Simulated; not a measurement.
# The cost of calculations on C4H9B2Cl

C4H9B2Cl (SMILES BCB(Cl)CC=C) has 16 atoms, and is taken here as neutral and with spin multiplicity 1. A run at the CCSD(T)/def2-SVP level (147 basis functions) took 25 s, on 4 threads of an Arm Neoverse V2. Every run below took under a minute.

Neighbour distances include: B–Cl 1.78 Å, C–C 1.34 to 1.50 Å, B–C 1.56 to 1.58 Å, C–H 1.09 to 1.11 Å. Single points, run with an electronic-structure code. Each run used 4 threads of an Arm Neoverse V2.
- MP2 (def2-TZVPP, 354 functions; 11 frozen orbitals): 8.4 s; energy −666.73978 hartree, correlation energy −1.05615 hartree
- CCSD(T) (def2-SVP, 147 functions; 11 frozen orbitals): 25 s; energy −666.26457 hartree, correlation energy −0.95823 hartree

No ratio is drawn from the two times, since the runs differ in settings.

Another geometry was used too. Neighbour distances include: B–Cl 1.71 Å, C–C 1.32 to 1.50 Å, B–C 1.57 to 1.59 Å, C–H 1.08 to 1.10 Å. Single point, run with an electronic-structure code. Settings: def2-SVP (147 functions); no search from other starts. r²SCAN-D4 took 1.7 s on 4 threads of an Arm Neoverse V2. Result: energy −667.28816 hartree.

The CCSD(T)/def2-SVP run was launched with `dft run input.yaml --threads 4 --pin off --max-ram 7830MiB --events-out events.jsonl --progress --plain --runs-dir runs`.

Each time is the wall time of a single run on a shared host, where other jobs can slow it. The program was a development build of December 2026, and later builds may differ in speed. Unless noted, its times include a search for a lower state from other starts. Results belong to these settings; their convergence is not shown here.
